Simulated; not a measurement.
# Timings for CH5LiOSi: HF and r²SCAN

CH5LiOSi has 9 atoms, and is taken here as neutral and with spin multiplicity 1. A run at the r²SCAN-D4/def2-SVP level (80 basis functions) finished in 4.2 s, on 1 thread of an Arm Neoverse N1. Every run below took under ten seconds.

Neighbour distances include: Si–O 1.63 Å, Si–C 1.92 Å, Li–Si 2.56 Å, Li–O 1.95 Å. Single points, computed with an electronic-structure code. Each one ran with 1 thread of an Arm Neoverse N1.
- r²SCAN-D4 (def2-SVP, 80 functions; no search from other starts): 4.2 s; energy −413.02549 hartree
- HF (STO-3G, 29 functions): 0.26 s; energy −407.11412 hartree

No ratio is drawn from the two times, since the runs differ in settings.

The r²SCAN-D4/def2-SVP run was launched with `dft run input.yaml --threads 1 --pin off --max-ram 2610MiB --events-out events.jsonl --progress --plain --runs-dir runs`.

Each time is the wall time of a single run on a shared host, where other jobs can slow it. The times of the program are those of a development build of December 2026. Unless noted, its times include a search for a lower state from other starts. Results belong to these settings; their convergence is not shown here.
